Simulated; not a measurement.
# What PBE and PBE0 cost for Ga2Cl4F2

Ga2Cl4F2 has 8 atoms, and is taken here as neutral and with spin multiplicity 3, which need not be its ground state. A run at the PBE0-D4/def2-TZVP level (306 basis functions) finished in 52 s, on 4 threads of an Arm Neoverse V2.

Neighbour distances: Ga–Ga 2.98 Å, Ga–Cl 2.13 Å, Ga–F 1.94 Å. Single points, computed with an electronic-structure code. Settings: def2-TZVP (306 functions); unrestricted; no search from other starts. Hardware for each run: 4 threads of an Arm Neoverse V2.

| Method | Energy (hartree) | Wall time | Notes |
| --- | --- | --- | --- |
| PBE-D4 | −5889.00938 | 31 s | started from an earlier run |
| r²SCAN-D4 | −5890.29618 | 86 s | started from an earlier run |
| PBE0-D4 | −5889.20139 | 52 s |  |

No ratio to PBE-D4 is drawn for r²SCAN-D4 or PBE0-D4, because of different settings or a start from an earlier run.

The PBE0-D4 run was launched with `dft run in.yaml --threads 4 --pin off --events-out ev --progress --plain --max-ram 4787MiB`.

Each time is the wall time of a single run on a host shared with other jobs, which makes it rough. The times of the program are those of a development build of December 2026. The results hold for the settings shown, and need not be converged.
